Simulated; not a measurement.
# How long does r²SCAN take for LiRh2As?

The system is a crystal of composition LiRh2As. A relaxation of cell and atoms at the r²SCAN level (4 atoms, 14×14×14 k mesh) finished in 54 s, on 1 thread of an Intel Xeon Platinum 8488C (Sapphire Rapids). Every run below took under a minute.

Starting cell: 4 atoms, space group Fm-3m, edges of 4.188 Å, angles of 60°, 12.99 Å³ per atom. Relaxations of cell and atoms, computed with an electronic-structure code. Settings: a 14×14×14 k mesh; no spin polarisation.
- PBE (plane waves to 420 eV with PAW): 20 s on 1 thread of an Arm Neoverse V2; relaxed volume 13.01 Å³/atom, no gap
- r²SCAN (plane waves to 500 eV with PAW): 54 s on 1 thread of an Intel Xeon Platinum 8488C (Sapphire Rapids); relaxed volume 12.70 Å³/atom, no gap

No cost ratio is given, since the runs differ in hardware and settings.

The r²SCAN run was launched with `dft run input.yaml --threads 1 --pin off --max-ram 2560MiB --backend cpu --events-out ev --progress --plain --runs-dir out`.

Times are wall-clock times, each measured once on a shared host, where other jobs can slow it. The times of the program are those of a development build of December 2026. The results hold for the settings shown, and need not be converged.
